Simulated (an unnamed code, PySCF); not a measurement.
# What PBE and CCSD(T) cost for TeF6

TeF6 (SMILES F[Te](F)(F)(F)(F)F) has 7 atoms, and is taken here as neutral and with spin multiplicity 1. A run at the CCSD(T)/cc-pVTZ level (209 basis functions) finished in 2.9 min in the unnamed code, on 1 thread of an Intel Xeon at 2.3 GHz.

Neighbour distances: Te–F 1.85 Å. Single points, computed with the unnamed code.

| Method | Basis | Energy (hartree) | Wall time | Hardware | Notes |
| --- | --- | --- | --- | --- | --- |
| BLYP-D4 | def2-TZVPP | −867.31074 | 9.4 s | 1 thread, Intel Xeon at 2.3 GHz | core potential; also forces |
| PBE-D4 | def2-TZVPP | −866.83576 | 9.3 s | 1 thread, Intel Xeon at 2.3 GHz | core potential; also forces |
| r²SCAN-D4 | def2-TZVPP | −867.26392 | 15 s | 1 thread, Intel Xeon at 2.3 GHz | core potential; also forces |
| B3LYP-D4 | def2-TZVPP | −867.46838 | 20 s | 1 thread, Intel Xeon at 2.3 GHz | core potential; also forces |
| PBE0-D4 | def2-TZVPP | −866.82768 | 18 s | 1 thread, Intel Xeon at 2.3 GHz | core potential; also forces |
| ωB97M-V | def2-TZVPP | −867.21776 | 41 s | 1 thread, Intel Xeon at 2.3 GHz | core potential; also forces |
| PBE-QIDH | def2-TZVPP | −866.58917 | 26 s | 1 thread, Intel Xeon at 2.3 GHz | core potential |
| MP2 | cc-pwCVTZ | −866.10265 | 41 s | 1 thread, Intel Xeon at 2.3 GHz |  |
| CCSD(T) | cc-pVTZ (209 functions) | −865.64815 | 2.9 min | 1 thread, Intel Xeon at 2.3 GHz |  |
| CCSD(T) | cc-pwCVTZ | −866.69227 | 4.1 min | 4 threads, Arm Neoverse V1 |  |

At the same numerical settings on the same kind of machine, r²SCAN-D4/def2-TZVPP took about 1.6 times as long as PBE-D4/def2-TZVPP, and ωB97M-V/def2-TZVPP about 4.4 times. No ratio to PBE-D4/def2-TZVPP is drawn for some of the others, since the runs differ in hardware or settings.

Neighbour distances at the start: Te–F 1.91 Å. Geometry optimisations, computed with the unnamed code. Settings: core potential.

| Method | Basis | Energy (hartree) | Wall time | Hardware |
| --- | --- | --- | --- | --- |
| LDA | def2-SVP (110 functions) | −862.39348 | 2.2 s | 4 threads, Intel Xeon Platinum 8488C (Sapphire Rapids) |
| r²SCAN-D4 | def2-TZVPP | −867.26411 | 30 s | 4 threads, Arm Neoverse V1 |
| HF | def2-SVP (110 functions) | −863.03376 | 5.8 s | 4 threads, Intel Xeon Platinum 8488C (Sapphire Rapids) |
| B3LYP-D4 | def2-TZVPP | −867.46838 | 28 s | 4 threads, Arm Neoverse V1 |

No ratio to LDA/def2-SVP is drawn for r²SCAN-D4/def2-TZVPP or B3LYP-D4/def2-TZVPP, since the runs differ in hardware and settings.

Neighbour distances: Te–F 1.85 Å. Single points, run with PySCF 2.14.0. Settings: def2-TZVPP (236 functions); density fitting; core potential. Hardware for each run: 2 threads of an Intel Xeon 6975P-C (Granite Rapids).

| Method | Energy (hartree) | HOMO–LUMO gap (eV) | Notes |
| --- | --- | --- | --- |
| PBE-D4 | −866.83586 | 5.34 |  |
| r²SCAN-D4 | −867.26401 | 6.11 |  |
| ωB97M-V | −867.21783 | 13.40 |  |
| B2PLYP | −866.89237 | – | 10 frozen orbitals |

The CCSD(T)/cc-pVTZ run was launched with `dft run input.yaml --threads 1 --pin off --max-ram 4096MiB --backend cpu --events-out ev --progress --plain --runs-dir out`.

Each time is the wall time of a single run on a host shared with other jobs, which makes it rough. The unnamed code was a development build of December 2026, and later builds may differ in speed. Unless noted, its times include a search for a lower state from other starts. Results belong to these settings; their convergence is not shown here.
